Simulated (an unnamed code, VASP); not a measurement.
# Zn8O8: results and run times by method

The system is a slab of composition Zn8O8. A run at the HSE06 level (16 atoms, 3×4×1 k mesh) finished in 2.2 min in the unnamed code, on 7 threads of an Arm Neoverse V2.

Starting cell: 16 atoms, edges of 5.212, 5.603 and 18.852 Å, angles of 90°. Relaxation of the atoms, computed with the unnamed code. Settings: plane waves to 500 eV with PAW (an earlier set); a 6×6×1 k mesh; no spin polarisation. r²SCAN took 2.0 min on 4 threads of an Intel Xeon 6975P-C (Granite Rapids). Result: gap 1.87 eV.

Another structure of this composition: 16 atoms, edges of 5.215, 3.230 and 22.324 Å, angles of 90°. Single point with forces, populations and analysis of states, computed with the unnamed code. Settings: plane waves to 420 eV with PAW; a 3×4×1 k mesh; no spin polarisation. HSE06 took 2.2 min on 7 threads of an Arm Neoverse V2. Result: gap 2.51 eV, largest force 0.275 eV/Å.

Starting cell: 16 atoms, edges of 5.215, 3.230 and 22.324 Å, angles of 90°. Its atoms' positions may differ from those above. Relaxation of the atoms, run with VASP 6.6.1. Settings: plane waves to 520 eV with PAW (O, Zn); a 4×6×1 k mesh; no spin polarisation. PBEsol result: gap 0.85 eV.

The r²SCAN run was launched with `dft run input.yaml --threads 4 --pin off --max-ram 12288MiB --backend cpu --events-out ev --progress --plain --runs-dir out`.

Times are wall-clock times, each measured once on a host shared with other jobs, which makes it rough. The times of the unnamed code are those of a development build of December 2026. Gaps lie between the cell's highest filled and lowest empty level on the k mesh. Results belong to these settings; their convergence is not shown here.
